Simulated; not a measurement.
# How long does RPA@PBE take for C20H16MnN4?

C20H16MnN4 has 41 atoms, and is taken here with a charge of +2 and with spin multiplicity 4, which need not be its ground state. A run at the RPA@PBE/def2-SVP level (447 basis functions) finished in 18 s, on one NVIDIA H100 GPU and 2 threads of an AMD EPYC 7R13 (Zen 3), building on an earlier run. Every run below took under a minute.

Neighbour distances: Mn–N 1.97 to 1.98 Å, C–N 1.35 to 1.37 Å, C–C 1.39 to 1.46 Å, C–H 1.09 Å. Single points, computed with an electronic-structure code. Settings: unrestricted; no search from other starts. Each one ran with one NVIDIA H100 GPU and 2 threads of an AMD EPYC 7R13 (Zen 3).

| Method | Basis | Energy (hartree) | Correlation energy (hartree) | Wall time | Notes |
| --- | --- | --- | --- | --- | --- |
| PBE-D4 | def2-TZVP (885 functions) | −2140.33788 | – | 13 s | density fitting; started from an earlier run |
| r²SCAN-D4 | def2-TZVP (885 functions) | −2141.18574 | – | 16 s | density fitting; started from an earlier run |
| HF | STO-3G (154 functions) | −2109.93803 | – | 2.7 s |  |
| BHLYP-D4 | def2-TZVP (885 functions) | −2141.15701 | – | 18 s | density fitting; started from an earlier run |
| PBE0-D4 | def2-TZVP (885 functions) | −2140.39216 | – | 18 s | density fitting; started from an earlier run |
| PBE-QIDH | def2-TZVP (885 functions) | −2139.99203 | – | 28 s | 29 frozen orbitals; density fitting; started from an earlier run |
| MP2 | def2-SVP (447 functions) | −2136.37366 | −3.33343 | 9.5 s | 29 frozen orbitals; started from an earlier run |
| RPA@PBE | def2-SVP (447 functions) | −2138.17895 | −5.46414 | 18 s | 29 frozen orbitals; started from an earlier run |

No ratio to PBE-D4/def2-TZVP is drawn for the higher levels, because of different settings or a start from an earlier run. ⟨S²⟩ of the unrestricted determinant reaches 7.05, against 3.75 for a pure spin state.

The RPA@PBE/def2-SVP run was launched with `dft run in.yaml --threads 2 --pin off --events-out ev --progress --plain --max-ram 22528MiB --backend cuda --devices 0, --max-vram 18GiB`.

Each time is the wall time of a single run on a shared host, where other jobs can slow it. Other jobs may have used the GPU too. The times of the program are those of a development build of December 2026. The results hold for the settings shown, and need not be converged.
